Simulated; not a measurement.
# What r²SCAN and HSE06 cost for K2PbGe2S6

The system is a periodic cell of composition K2PbGe2S6. A run at the HSE06 level (22 atoms, 2×2×2 k mesh) took 12 min, on 6 threads of an Intel Xeon Platinum 8259CL (Cascade Lake).

Cell: 22 atoms, space group C2/c, edges of 8.619, 8.619 and 9.017 Å, angles of 90.1°, 90.1° and 114.6°, 27.69 Å³ per atom. Single points with forces, stress, DOS, Bader charges, populations and fields on a grid, computed with an electronic-structure code. Settings: no spin polarisation. Hardware for each run: 6 threads of an Intel Xeon Platinum 8259CL (Cascade Lake).

| Method | Basis | k mesh | Gap (eV) | Pressure (GPa) | Largest force (eV/Å) | Wall time | Notes |
| --- | --- | --- | --- | --- | --- | --- | --- |
| r²SCAN | PAW (an earlier set), 500 eV | 4×4×4 | 2.53 | 0.0 | 0.003 | 3.9 min | also bands on a path |
| HSE06 | PAW (an earlier set), 420 eV | 2×2×2 | 3.14 | 0.1 | 0.163 | 12 min | also bands on a path |
| PBE0 | PAW (an earlier set), 420 eV | 2×2×2 | 3.85 | 0.0 | 0.183 | 5.4 min |  |

No ratio to r²SCAN is drawn for HSE06 or PBE0, since the runs differ in settings.

Starting cell: 22 atoms, space group C2/c, edges of 8.536, 8.536 and 8.919 Å, angles of 90.3°, 90.3° and 114.2°, 26.94 Å³ per atom. Relaxation of cell and atoms, computed with an electronic-structure code. Settings: plane waves to 500 eV with PAW (an earlier set); a 4×4×2 k mesh; no spin polarisation. r²SCAN took 4.6 min on 6 threads of an Intel Xeon Platinum 8259CL (Cascade Lake). Result: relaxed volume 27.69 Å³/atom, gap 2.53 eV.

The HSE06 run was launched with `dft run input.yaml --threads 6 --pin off --max-ram 14336MiB --backend cpu --events-out ev --progress --plain --runs-dir out`.

Each time is the wall time of a single run on a shared host, where other jobs can slow it. The program was a development build of December 2026, and later builds may differ in speed. Gaps are read on the k mesh, which can miss the band edges. Results belong to these settings; their convergence is not shown here.
